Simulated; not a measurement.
SiNH3Cl2 at 11 levels of theory: results, times and hardware

SiNH3Cl2 (SMILES N[SiH](Cl)Cl) has 7 atoms, and is taken here as neutral and with spin multiplicity 3, which need not be its ground state. A run at the CCSD(T)/cc-pVDZ level (83 basis functions) took 54 s, on 1 thread of an Arm Neoverse V2.

Neighbour distances: Si–Cl 2.04 to 2.06 Å, Si–N 1.69 Å, Si–H 1.47 Å, N–H 1.01 Å. Single points, computed with an electronic-structure code. Settings: cc-pVDZ (83 functions); unrestricted. Each run used 1 thread of an Arm Neoverse V2.

Method   Energy (hartree)  Correlation energy (hartree)  Wall time  Notes
BLYP     −1266.29526       –                             20 s
revPBE   −1266.08403       –                             20 s
r²SCAN   −1266.21875       –                             41 s
HF       −1264.02522       –                             11 s
B3LYP    −1266.37537       –                             27 s
PBE0     −1265.84394       –                             25 s
ωB97M-V  −1266.23325       –                             3.0 min
B2PLYP   −1265.84564       –                             20 s       16 frozen orbitals
MP2      −1264.53288       −0.50765                      7.2 s      16 frozen orbitals
RPA@PBE  −1264.84040       −0.88785                      34 s       16 frozen orbitals
CCSD(T)  −1264.59567       −0.57044                      54 s       16 frozen orbitals

No ratio to BLYP is drawn for the higher levels, because of different settings or searches for a lower state. MP2 gives 89 % of the correlation energy of CCSD(T).

The CCSD(T) run was launched with:
    dft run molecule.yaml --threads 1 --pin off --max-ram 2610MiB --events-out events.jsonl --progress --plain --runs-dir runs

Times are wall-clock times, each measured once on a host shared with other jobs, which makes it rough. The times of the program are those of a development build of December 2026. Unless noted, its times include a search for a lower state from other starts. The results hold for the settings shown, and need not be converged.
